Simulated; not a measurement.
# C6H12O: results and run times by method

C6H12O has 19 atoms, and is taken here with a charge of −1 and with spin multiplicity 2. A run at the B97/STO-3G level (47 basis functions) finished in 19 s, on 2 threads of an AMD EPYC 7R13 (Zen 3).

Neighbour distances: C–O 1.21 Å, C–C 1.51 to 1.52 Å, C–H 1.09 to 1.10 Å. Single points, run with an electronic-structure code. Hardware for each run: 2 threads of an AMD EPYC 7R13 (Zen 3).
- B97M-V (6-31G, 87 functions; unrestricted; also forces): 14 s; energy −310.90872 hartree
- B97 (STO-3G, 47 functions; restricted open-shell): 19 s; energy −306.91053 hartree

No ratio is drawn from the two times, since the runs differ in settings.

The B97/STO-3G run was launched with `dft run in.yaml --threads 2 --pin off --events-out ev --progress --plain --max-ram 20480MiB --backend cpu`.

Times are wall-clock times, each measured once on a host shared with other jobs, which makes it rough. The program was a development build of December 2026, and later builds may differ in speed. Unless noted, its times include a search for a lower state from other starts. The results hold for the settings shown, and need not be converged.
